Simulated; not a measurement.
# How long does r²SCAN take for C6H6N2?

C6H6N2 (SMILES C#Cc1cnn(C)c1) has 14 atoms, and is taken here as neutral and with spin multiplicity 1. A run at the r²SCAN-D4/def2-SVP level (142 basis functions) needed 5.4 s, on 2 threads of an Intel Xeon at 2.5 GHz (Skylake/Cascade Lake).

Neighbour distances: N–N 1.33 Å, C–N 1.32 to 1.43 Å, C–C 1.20 to 1.41 Å, C–H 1.05 to 1.09 Å. Single points, run with an electronic-structure code. Each run used 2 threads of an Intel Xeon at 2.5 GHz (Skylake/Cascade Lake).

| Method | Basis | Energy (hartree) | HOMO–LUMO gap (eV) | Wall time | Notes |
| --- | --- | --- | --- | --- | --- |
| r²SCAN-D4 | def2-SVP (142 functions) | −341.21334 | 4.95 | 5.4 s | no search from other starts |
| HF | STO-3G (46 functions) | −335.28318 | – | 0.91 s |  |

No cost ratio is given, since the runs differ in settings.

The r²SCAN-D4/def2-SVP run was launched with `dft run input.yaml --threads 2 --pin off --max-ram 5220MiB --events-out events.jsonl --progress --plain --runs-dir runs`.

Times are wall-clock times, each measured once on a host shared with other jobs, which makes it rough. The times of the program are those of a development build of December 2026. Unless noted, its times include a search for a lower state from other starts. The results hold for the settings shown, and need not be converged.
